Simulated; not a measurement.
# CH8InSi2: results and run times by method

CH8InSi2 (SMILES [CH3][In+][SiH2][SiH3]) has 12 atoms, and is taken here with a charge of +1 and with spin multiplicity 1. A run at the r²SCAN-D4/def2-SVP level (116 basis functions) needed 1.2 s, on 2 threads of an Intel Xeon 6975P-C (Granite Rapids).

Neighbour distances include: In–Si 2.83 Å, In–C 2.32 Å, Si–Si 2.38 Å, Si–H 1.46 to 1.48 Å. Single points, run with an electronic-structure code. Each run used 2 threads of an Intel Xeon 6975P-C (Granite Rapids).
- r²SCAN-D4 (def2-SVP, 116 functions; no search from other starts; core potential): 1.2 s; energy −811.54294 hartree, HOMO–LUMO gap 3.85 eV
- HF (STO-3G, 58 functions): 0.36 s; energy −6296.01824 hartree

No cost ratio is given, since the runs differ in settings.

The r²SCAN-D4/def2-SVP run was launched with `dft run input.yaml --threads 2 --pin off --max-ram 4350MiB --events-out events.jsonl --progress --plain --runs-dir runs`.

Times are wall-clock times, each measured once on a shared host, where other jobs can slow it. The times of the program are those of a development build of December 2026. Unless noted, its times include a search for a lower state from other starts. Results belong to these settings; their convergence is not shown here.
